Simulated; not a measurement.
# C2H6O2 at 2 levels of theory: results, times and hardware

C2H6O2 (SMILES [O]CC[OH2+]) has 10 atoms, and is taken here with a charge of +1 and with spin multiplicity 2. A run at the r²SCAN-D4/def2-SVP level (86 basis functions) finished in 2.6 s, on 2 threads of an Arm Neoverse V1.

Neighbour distances: C–O 1.30 to 1.47 Å, C–C 1.55 Å, O–H 0.98 Å, C–H 1.09 to 1.12 Å. Single points, run with an electronic-structure code. Settings: unrestricted. Hardware for each run: 2 threads of an Arm Neoverse V1.

| Method | Basis | Energy (hartree) | Wall time | Notes |
| --- | --- | --- | --- | --- |
| r²SCAN-D4 | def2-SVP (86 functions) | −229.57043 | 2.6 s | no search from other starts |
| HF | STO-3G (26 functions) | −225.72398 | 0.26 s |  |

No ratio is drawn from the two times, since the runs differ in settings.

The r²SCAN-D4/def2-SVP run was launched with `dft run input.yaml --threads 2 --pin off --max-ram 4350MiB --events-out events.jsonl --progress --plain --runs-dir runs`.

Each time is the wall time of a single run on a host shared with other jobs, which makes it rough. The program was a development build of December 2026, and later builds may differ in speed. Unless noted, its times include a search for a lower state from other starts. The results hold for the settings shown, and need not be converged.
